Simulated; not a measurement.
# Pt2Se3: results and run times by method

Pt2Se3 has 5 atoms, and is taken here as neutral and with spin multiplicity 1. A run at the CCSD(T)/def2-SVP level (160 basis functions) took 1.9 min, on 4 threads of an Arm Neoverse V2, building on an earlier run. Every run below took under five minutes.

Neighbour distances: Pt–Pt 3.12 Å, Pt–Se 2.30 to 2.31 Å, Se–Se 2.40 Å. Single points, run with an electronic-structure code. Settings: no search from other starts; core potential; started from an earlier run. Each one ran with 4 threads of an Arm Neoverse V2.

| Method | Basis | Energy (hartree) | Correlation energy (hartree) | HOMO–LUMO gap (eV) | Dipole (D) | Wall time | Notes |
| --- | --- | --- | --- | --- | --- | --- | --- |
| PBE-D4 | def2-TZVP (224 functions) | −7442.54299 | – | 0.77 | 0.42 | 4.2 s | also forces |
| B97M-V | def2-TZVP (224 functions) | −7442.12908 | – | 1.03 | – | 16 s |  |
| r²SCAN-D4 | def2-TZVP (224 functions) | −7443.57480 | – | 0.96 | – | 8.5 s |  |
| PBE0-D4 | def2-TZVP (224 functions) | −7442.62586 | – | 2.34 | – | 9.5 s |  |
| ωB97M-V | def2-TZVP (224 functions) | −7442.87398 | – | 6.08 | – | 24 s |  |
| B2PLYP | def2-TZVP (224 functions) | −7441.97644 | – | – | – | 12 s | 27 frozen orbitals |
| MP2 | def2-TZVP (224 functions) | −7438.18906 | −1.75767 | – | – | 10 s | 27 frozen orbitals |
| CCSD(T) | def2-SVP (160 functions) | −7436.97005 | −1.45995 | – | – | 1.9 min | 27 frozen orbitals |

No ratio to PBE-D4/def2-TZVP is drawn for the higher levels, since the runs differ in settings.

The CCSD(T)/def2-SVP run was launched with `dft run in.yaml --threads 4 --pin off --events-out ev --progress --plain --max-ram 4787MiB`.

Each time is the wall time of a single run on a host shared with other jobs, which makes it rough. The times of the program are those of a development build of December 2026. The results hold for the settings shown, and need not be converged.
